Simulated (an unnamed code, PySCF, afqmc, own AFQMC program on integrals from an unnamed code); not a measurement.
# What PBE and CCSD(T) cost for C2H4FNSi

C2H4FNSi has 9 atoms, and is taken here as neutral and with spin multiplicity 1. A run at the CCSD(T)/def2-QZVPP level (418 basis functions) took 32 s in the unnamed code, on one NVIDIA H100 GPU and 1 thread of an AMD EPYC 7R13 (Zen 3).

Neighbour distances include: Si–F 1.62 Å, Si–C 1.85 to 1.86 Å, C–N 1.16 Å, Si–H 1.48 Å. Single points, run with the unnamed code. Hardware for each run: one NVIDIA H100 GPU and 1 thread of an AMD EPYC 7R13 (Zen 3).

| Method | Basis | Energy (hartree) | Correlation energy (hartree) | Wall time | Notes |
| --- | --- | --- | --- | --- | --- |
| PBE | def2-TZVP (185 functions) | −522.46636 | – | 1.9 s | unrestricted |
| r²SCAN | def2-TZVP (185 functions) | −522.73738 | – | 2.7 s | unrestricted |
| HF | def2-SVP (94 functions) | −520.68692 | – | 3.8 s | unrestricted |
| B3LYP | def2-TZVP (185 functions) | −522.90912 | – | 2.2 s | unrestricted |
| PBE0 | def2-TZVP (185 functions) | −522.50109 | – | 2.8 s | unrestricted |
| ωB97M-V | def2-TZVP (185 functions) | −522.79028 | – | 3.2 s | unrestricted |
| B2PLYP | def2-TZVP (185 functions) | −522.60364 | – | 2.0 s | 9 frozen orbitals; unrestricted |
| CCSD(T) | def2-TZVPP (222 functions) | −522.01949 | −0.94048 | 6.5 s | 9 frozen orbitals |
| CCSD(T) | def2-QZVPP (418 functions) | −522.10090 | −1.00243 | 32 s | 9 frozen orbitals |

No ratio to PBE/def2-TZVP is drawn for the higher levels, because of different settings or searches for a lower state.

The geometry is the same as above. Single point, computed with afqmc (an in-house AFQMC program). Settings: def2-SVP (94 functions); 28 correlated electrons; integrals made beforehand; AFQMC/CISD (phaseless, with the CISD trial state; statistical error 0.46 millihartree) on one NVIDIA H100 GPU and 2 threads of an AMD EPYC 7R13 (Zen 3). Result: energy −521.44528 hartree.

Another geometry was used too. Neighbour distances include: Si–F 1.59 Å, Si–C 1.84 to 1.85 Å, C–N 1.15 Å, Si–H 1.48 Å. Single points with forces, run with PySCF 2.14.0. Hardware for each run: 1 thread of an Intel Xeon at 2.7 GHz.

| Method | Basis | Energy (hartree) | HOMO–LUMO gap (eV) | Dipole (D) |
| --- | --- | --- | --- | --- |
| BP86 | def2-SVP (94 functions) | −522.51311 | 6.53 | 3.54 |
| r²SCAN | cc-pVTZ (210 functions) | −522.72864 | 6.95 | 3.74 |
| HF | def2-SVP (94 functions) | −520.68780 | 15.95 | 3.82 |
| PBE0 | def2-SVP (94 functions) | −522.11683 | 8.90 | 3.64 |

The CCSD(T)/def2-QZVPP run was launched with `dft run in.yaml --threads 1 --pin off --events-out ev --progress --plain --max-ram 24576MiB --backend cuda --devices 0, --max-vram 18GiB`.

Times are wall-clock times, each measured once on a shared host, where other jobs can slow it. Other jobs may have used the GPU too. The times of the unnamed code are those of a development build of December 2026. Unless noted, its times include a search for a lower state from other starts. Results belong to these settings; their convergence is not shown here.
